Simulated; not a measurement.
# How long does CCSD(T) take for BSiN2H2?

BSiN2H2 (SMILES [NH2+]=BN=[Si]) has 6 atoms, and is taken here with a charge of +1 and with spin multiplicity 1. A run at the CCSD(T)/def2-TZVPP level (163 basis functions) took 29 s, on 2 threads of an Intel Xeon at 2.5 GHz (Skylake/Cascade Lake).

Neighbour distances: Si–N 1.62 Å, B–N 1.31 to 1.35 Å, N–H 1.02 Å. Single points, run with an electronic-structure code. Each one ran with 2 threads of an Intel Xeon at 2.5 GHz (Skylake/Cascade Lake).

| Method | Basis | Energy (hartree) | Correlation energy (hartree) | HOMO–LUMO gap (eV) | Wall time | Notes |
| --- | --- | --- | --- | --- | --- | --- |
| PBE0 | def2-TZVPD (172 functions) | −424.62211 | – | 6.03 | 5.7 s | also forces |
| CCSD(T) | def2-TZVPP (163 functions) | −424.18258 | −0.60074 | – | 29 s | 8 frozen orbitals |

No cost ratio is given, since the runs differ in settings.

Another geometry was used too. Neighbour distances: Si–N 1.64 Å, B–N 1.30 to 1.33 Å, N–H 1.01 Å. Single point, computed with an electronic-structure code. Settings: def2-SVP (70 functions); no search from other starts. r²SCAN-D4 took 1.9 s on 2 threads of an Intel Xeon at 2.5 GHz (Skylake/Cascade Lake). Result: energy −424.54599 hartree, HOMO–LUMO gap 4.22 eV.

The CCSD(T)/def2-TZVPP run was launched with `dft run input.yaml --threads 2 --pin off --max-ram 4350MiB --events-out events.jsonl --progress --plain --runs-dir runs`.

Each time is the wall time of a single run on a shared host, where other jobs can slow it. The program was a development build of December 2026, and later builds may differ in speed. Unless noted, its times include a search for a lower state from other starts. Results belong to these settings; their convergence is not shown here.
